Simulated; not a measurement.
# Timings for CHF2LiO2: HF and r²SCAN

CHF2LiO2 has 7 atoms, and is taken here as neutral and with spin multiplicity 1. A run at the r²SCAN-D4/def2-SVP level (84 basis functions) needed 4.8 s, on 1 thread of an AMD EPYC (Zen 3). Every run below took under ten seconds.

Neighbour distances include: C–F 1.35 Å, C–O 1.17 to 1.30 Å, Li–F 1.53 Å, Li–O 1.95 to 2.30 Å. Single points, computed with an electronic-structure code. Hardware for each run: 1 thread of an AMD EPYC (Zen 3).

| Method | Basis | Energy (hartree) | Wall time | Notes |
| --- | --- | --- | --- | --- |
| r²SCAN-D4 | def2-SVP (84 functions) | −395.95724 | 4.8 s | no search from other starts |
| HF | STO-3G (31 functions) | −389.11670 | 1.2 s |  |

No ratio is drawn from the two times, since the runs differ in settings.

The r²SCAN-D4/def2-SVP run was launched with `dft run input.yaml --threads 1 --pin off --max-ram 2610MiB --events-out events.jsonl --progress --plain --runs-dir runs`.

Each time is the wall time of a single run on a host shared with other jobs, which makes it rough. The times of the program are those of a development build of December 2026. Unless noted, its times include a search for a lower state from other starts. Results belong to these settings; their convergence is not shown here.
